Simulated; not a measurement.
C3H5BrF2 at 2 levels of theory: results, times and hardware

C3H5BrF2 (SMILES FCCC(F)Br) has 11 atoms, and is taken here as neutral and with spin multiplicity 1. A run at the r²SCAN-D4/def2-SVP level (127 basis functions) took 2.7 s, on 2 threads of an Intel Xeon at 2.7 GHz. Every run below took under ten seconds.

Neighbour distances: C–Br 1.97 Å, C–F 1.35 to 1.37 Å, C–C 1.52 Å, C–H 1.09 to 1.10 Å. Single points, run with an electronic-structure code. Each run used 2 threads of an Intel Xeon at 2.7 GHz.

Method     Basis                     Energy (hartree)  Wall time  Notes
r²SCAN-D4  def2-SVP (127 functions)  −2890.44462       2.7 s      no search from other starts
HF         STO-3G (48 functions)     −2855.86888       0.53 s

No cost ratio is given, since the runs differ in settings.

The r²SCAN-D4/def2-SVP run was launched with:
    dft run input.yaml --threads 2 --pin off --max-ram 4350MiB --events-out events.jsonl --progress --plain --runs-dir runs

Times are wall-clock times, each measured once on a shared host, where other jobs can slow it. The times of the program are those of a development build of December 2026. Unless noted, its times include a search for a lower state from other starts. Results belong to these settings; their convergence is not shown here.
